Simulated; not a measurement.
# InH2OBrCl2: results and run times by method

InH2OBrCl2 has 7 atoms, and is taken here as neutral and with spin multiplicity 1. A geometry optimisation at the r²SCAN/def2-SVP level (118 basis functions) took 60 s, on 4 threads of an Arm Neoverse V1. Every run below took under five minutes.

Neighbour distances at the start: In–Cl 2.32 to 2.33 Å, In–O 2.00 Å, Br–H 1.51 Å, O–H 0.97 Å. No bond of normal length joins InHOCl2 and HBr, which come within 2.20 Å. Geometry optimisation, run with an electronic-structure code. Settings: def2-SVP (118 functions); core potential. r²SCAN took 60 s on 4 threads of an Arm Neoverse V1. Result: energy −3760.60956 hartree, dipole 4.24 D.

Neighbour distances at the start: In–Cl 2.34 to 2.43 Å, In–O 2.01 Å, Br–H 1.51 Å, O–H 0.98 Å. No bond of normal length joins InHOCl2 and HBr, which come within 2.57 Å. Geometry optimisation, run with an electronic-structure code. Settings: def2-SVP (118 functions); core potential. PBE took 10 s on 4 threads of an Arm Neoverse V1. Result: energy −3759.73019 hartree, dipole 2.48 D.

The r²SCAN run was launched with `dft run input.yaml --threads 4 --pin off --max-ram 5120MiB --backend cpu --events-out ev --progress --plain --runs-dir out`.

Each time is the wall time of a single run on a shared host, where other jobs can slow it. The program was a development build of December 2026, and later builds may differ in speed. Unless noted, its times include a search for a lower state from other starts. The results hold for the settings shown, and need not be converged.
